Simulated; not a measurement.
# The cost of calculations on CAgOS

CAgOS (SMILES O=C=S.[Ag+]) has 4 atoms, and is taken here with a charge of +1 and with spin multiplicity 1. A run at the CCSD(T)/def2-TZVPPD level (184 basis functions) took 35 s, on 4 threads of an Arm Neoverse N1.

Neighbour distances: C–S 1.53 Å, C–O 1.18 Å. No bond of normal length joins Ag and COS, which come within 3.36 Å. Single points, run with an electronic-structure code. Settings: def2-TZVPPD (184 functions); core potential. Each run used 4 threads of an Arm Neoverse N1.
- PBE-D4: 10 s; energy −658.02480 hartree
- r²SCAN-D4: 19 s; energy −658.26308 hartree
- B3LYP-D4: 3.4 s; energy −658.37452 hartree
- PBE0-D4: 2.7 s; energy −658.03692 hartree, HOMO–LUMO gap 2.30 eV
- ωB97M-V: 8.5 s; energy −658.19621 hartree
- CCSD(T) (7 frozen orbitals): 35 s; energy −657.42180 hartree, correlation energy −1.18836 hartree

On like hardware and at like settings, r²SCAN-D4 took about 1.9 times as long as PBE-D4, ωB97M-V about 0.85 times and CCSD(T) about 3.5 times. A ratio under one can come from fewer iterations or a quieter host.

The CCSD(T) run was launched with `dft run in.yaml --threads 4 --pin off --events-out ev --progress --plain --max-ram 9574MiB`.

Times are wall-clock times, each measured once on a shared host, where other jobs can slow it. The times of the program are those of a development build of December 2026. Unless noted, its times include a search for a lower state from other starts. Results belong to these settings; their convergence is not shown here.
